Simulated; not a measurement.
What r²SCAN and PBE0 cost for CH7MgNSn

CH7MgNSn has 11 atoms, and is taken here as neutral and with spin multiplicity 3, which need not be its ground state. A run at the PBE0/def2-TZVPD level (228 basis functions) took 23 s, on 2 threads of an Arm Neoverse V1. Every run below took under a minute.

Neighbour distances include: Mg–Sn 2.87 Å, Sn–N 2.29 Å, Mg–N 2.08 Å, Mg–C 2.10 Å. Single point, run with an electronic-structure code. Settings: def2-TZVPD (228 functions); unrestricted; core potential. PBE0 took 23 s on 2 threads of an Arm Neoverse V1. Result: energy −511.17450 hartree.

Another geometry was used too. Neighbour distances include: Mg–Sn 2.91 Å, Sn–N 2.24 Å, Mg–N 2.15 Å, Mg–C 2.08 Å. Single point, run with an electronic-structure code. Settings: def2-SVP (107 functions); unrestricted; no search from other starts; core potential. r²SCAN-D4 took 5.1 s on 2 threads of an Arm Neoverse V1. Result: energy −511.19242 hartree.

The PBE0/def2-TZVPD run was launched with:
    dft run input.yaml --threads 2 --pin off --max-ram 4350MiB --events-out events.jsonl --progress --plain --runs-dir runs

Each time is the wall time of a single run on a shared host, where other jobs can slow it. The times of the program are those of a development build of December 2026. Unless noted, its times include a search for a lower state from other starts. Results belong to these settings; their convergence is not shown here.
